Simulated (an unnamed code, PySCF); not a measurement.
# BrF3 at 10 levels of theory: results, times and hardware

BrF3 has 4 atoms, and is taken here as neutral and with spin multiplicity 1. A run at the CCSD(T)/cc-pVTZ level (133 basis functions) finished in 1.8 min in PySCF, on 2 threads of an Intel Xeon 6975P-C (Granite Rapids).

Neighbour distances: Br–F 1.74 to 1.83 Å. Single points, computed with PySCF 2.14.0. Settings: density fitting. Each run used 2 threads of an Intel Xeon 6975P-C (Granite Rapids).

| Method | Basis | Energy (hartree) | Correlation energy (hartree) | HOMO–LUMO gap (eV) | Dipole (D) | Wall time | Notes |
| --- | --- | --- | --- | --- | --- | --- | --- |
| BLYP-D4 | def2-TZVPP (141 functions) | −2873.69602 | – | 2.63 | 1.34 | 5.4 s |  |
| PBE-D4 | def2-TZVPP (141 functions) | −2873.02157 | – | 2.65 | 1.28 | 5.1 s |  |
| r²SCAN-D4 | def2-TZVPP (141 functions) | −2873.52924 | – | 3.09 | 1.27 | 7.2 s |  |
| B3LYP-D4 | def2-TZVPP (141 functions) | −2873.69035 | – | 4.78 | 1.39 | 4.2 s |  |
| PBE0-D4 | def2-TZVPP (141 functions) | −2873.07719 | – | 5.35 | 1.34 | 4.5 s |  |
| ωB97M-V | def2-TZVPP (141 functions) | −2873.43876 | – | 10.07 | 1.38 | 20 s |  |
| B2PLYP | def2-TZVPP (141 functions) | −2873.11590 | – | – | – | 4.2 s | 12 frozen orbitals |
| MP2 | cc-pVTZ (133 functions) | −2871.69804 | −1.03412 | – | – | 1.1 s | 12 frozen orbitals |
| CCSD(T) | cc-pVTZ (133 functions) | −2871.73269 | −1.06878 | – | – | 1.8 min | 12 frozen orbitals |

With matching settings and hardware, r²SCAN-D4/def2-TZVPP took about 1.4 times as long as PBE-D4/def2-TZVPP, ωB97M-V/def2-TZVPP about 3.8 times and B2PLYP/def2-TZVPP about 0.82 times. A ratio under one can come from fewer iterations or a quieter host. No ratio to PBE-D4/def2-TZVPP is drawn for MP2/cc-pVTZ or CCSD(T)/cc-pVTZ, since the runs differ in settings. MP2/cc-pVTZ gives 97 % of the correlation energy of CCSD(T)/cc-pVTZ.

Neighbour distances: Br–F 1.74 to 1.83 Å. Single points, computed with the unnamed code. Each one ran with 1 thread of an Intel Xeon at 2.3 GHz.

| Method | Basis | Energy (hartree) | Dipole (D) | Notes |
| --- | --- | --- | --- | --- |
| PBE-D4 | def2-TZVPP | −2873.02150 | 1.28 | also forces |
| r²SCAN-D4 | def2-TZVPP | −2873.52931 | 1.27 | also forces |
| PBE0-D4 | def2-TZVPP | −2873.07712 | 1.34 | also forces |
| PBE-QIDH | def2-TZVPP | −2872.71560 | – |  |
| CCSD(T) | cc-pVTZ (116 functions) | −2871.67322 | – |  |

No ratio to PBE-D4/def2-TZVPP is drawn for the higher levels, because of different settings or possibly different loads on the hosts. A busy host probably lengthened several of these runs.

The CCSD(T)/cc-pVTZ (PySCF) run was launched with `python input.py`.

Times are wall-clock times, each measured once on a host shared with other jobs, which makes it rough. The unnamed code was a development build of December 2026. The results hold for the settings shown, and need not be converged.
